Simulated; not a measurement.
# What r²SCAN and HSE06 cost for Ga48CN47

The system is a supercell of composition Ga48CN47 with a charge of +1 per cell. A run at the HSE06 level (96 atoms, 1×1×1 shifted k mesh) took 1.7 min, on one NVIDIA H100 GPU and 4 threads of an AMD EPYC 7R13 (Zen 3).

Cell: 96 atoms, edges of 9.548, 11.025 and 10.371 Å, angles of 90°, 11.37 Å³ per atom. Single points with forces, populations and analysis of states, computed with an electronic-structure code. Settings: a 1×1×1 shifted k mesh; no spin polarisation; symmetry off. Each run used one NVIDIA H100 GPU and 4 threads of an AMD EPYC 7R13 (Zen 3).

| Method | Basis | Gap (eV) | Largest force (eV/Å) | Wall time | Notes |
| --- | --- | --- | --- | --- | --- |
| r²SCAN | PAW, 500 eV | 0.12 | 0.114 | 19 s |  |
| HSE06 | PAW, 420 eV | 0.43 | 0.694 | 1.7 min | also fields on a grid |

No ratio is drawn from the two times, since the runs differ in settings. At one k point in this cell, the results of HSE06 may be off.

The HSE06 run was launched with `dft run in.yaml --threads 4 --pin off --max-ram 61750MiB --runs-dir r --events-out ev --progress --plain --backend cuda --devices 0, --max-vram 37GiB`.

Each time is the wall time of a single run on a shared host, where other jobs can slow it. Other jobs may have used the GPU too. The times of the program are those of a development build of December 2026. Gaps lie between the cell's highest filled and lowest empty level on the k mesh. Results belong to these settings; their convergence is not shown here.
